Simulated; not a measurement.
Timings for W25Se47: PBE and HSE06

The system is a supercell of composition W25Se47 with a charge of −1 per cell. A run at the HSE06 level (72 atoms, 1×1×1 shifted k mesh) needed 3.8 min, on one NVIDIA H100 GPU and 4 threads of an AMD EPYC 7R13 (Zen 3), building on an earlier run. Every run below took under five minutes.

Cell: 72 atoms, edges of 11.258, 11.258 and 12.826 Å, angles of 90°, 90° and 120°, 19.55 Å³ per atom. Single points with forces, computed with an electronic-structure code. Settings: plane waves to 420 eV with PAW (an earlier set); a 1×1×1 shifted k mesh; spin-polarised; total moment held; started from an earlier run. Each run used one NVIDIA H100 GPU and 4 threads of an AMD EPYC 7R13 (Zen 3).

Method  Gap (eV)  Largest force (eV/Å)  Net moment (μB)  Wall time  Notes
PBE     0.16      0.012                 1.00             9.3 s
HSE06   –         0.673                 –                3.8 min    also populations, field gradients and analysis of states

No cost ratio is given, since the runs differ in settings. At one k point in this cell, the results of HSE06 may be off.

Each time is the wall time of a single run on a host shared with other jobs, which makes it rough. Other jobs may have used the GPU too. The times of the program are those of a development build of December 2026. With spin, its times can include a search for a lower state. Gaps lie between the cell's highest filled and lowest empty level on the k mesh. Results belong to these settings; their convergence is not shown here.
